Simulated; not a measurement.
# CH3AlCl2: results and run times by method

CH3AlCl2 has 7 atoms, and is taken here as neutral and with spin multiplicity 1. A run at the CCSD(T)/def2-TZVPP level (199 basis functions) needed 44 s, on 2 threads of an Arm Neoverse V2. Every run below took under five minutes.

Neighbour distances include: Al–Cl 2.44 Å, C–Cl 1.74 to 1.88 Å, Al–C 1.97 Å, Al–H 1.58 Å. Single points, computed with an electronic-structure code. Hardware for each run: 2 threads of an Arm Neoverse V2.

| Method | Basis | Energy (hartree) | Correlation energy (hartree) | HOMO–LUMO gap (eV) | Dipole (D) | Wall time | Notes |
| --- | --- | --- | --- | --- | --- | --- | --- |
| BLYP-D4 | def2-TZVPP (199 functions) | −1202.76099 | – | 4.43 | – | 2.0 s |  |
| revPBE-D4 | def2-TZVPP (199 functions) | −1202.55709 | – | 4.48 | – | 1.9 s |  |
| B97M-V | def2-TZVPP (199 functions) | −1202.47987 | – | 5.07 | – | 9.0 s |  |
| r²SCAN-D4 | def2-TZVPP (199 functions) | −1202.66034 | – | 4.95 | 1.09 | 5.5 s | also forces |
| HF | ANO-RCC-VTZP (174 functions) | −1203.85128 | – | – | – | 68 s |  |
| HSE06-D4 | def2-TZVPP (199 functions) | −1202.28539 | – | 5.94 | – | 3.4 s |  |
| PBE0-D4 | def2-TZVPP (199 functions) | −1202.30954 | – | 6.72 | – | 3.1 s |  |
| r²SCANh-D4 | def2-TZVPP (199 functions) | −1202.65332 | – | 5.80 | – | 6.0 s |  |
| B2PLYP | def2-TZVPP (199 functions) | −1202.35535 | – | – | – | 4.7 s | 16 frozen orbitals |
| MP2 | def2-QZVPP (357 functions) | −1201.27881 | −0.68924 | – | – | 14 s | 16 frozen orbitals |
| RPA@PBE | def2-TZVPP (199 functions) | −1201.58065 | −1.07796 | – | – | 3.9 s | 16 frozen orbitals |
| CCSD(T) | def2-TZVPP (199 functions) | −1201.26841 | −0.71339 | – | – | 44 s | 16 frozen orbitals |

With matching settings and hardware, B2PLYP/def2-TZVPP took about 2.3 times as long as BLYP-D4/def2-TZVPP, RPA@PBE/def2-TZVPP about 1.9 times and CCSD(T)/def2-TZVPP about 21 times. No ratio to BLYP-D4/def2-TZVPP is drawn for r²SCAN-D4/def2-TZVPP or MP2/def2-QZVPP, since the runs differ in settings.

The CCSD(T)/def2-TZVPP run was launched with `dft run in.yaml --threads 2 --pin off --events-out ev --progress --plain --max-ram 4352MiB`.

Each time is the wall time of a single run on a host shared with other jobs, which makes it rough. The program was a development build of December 2026, and later builds may differ in speed. Unless noted, its times include a search for a lower state from other starts. Results belong to these settings; their convergence is not shown here.
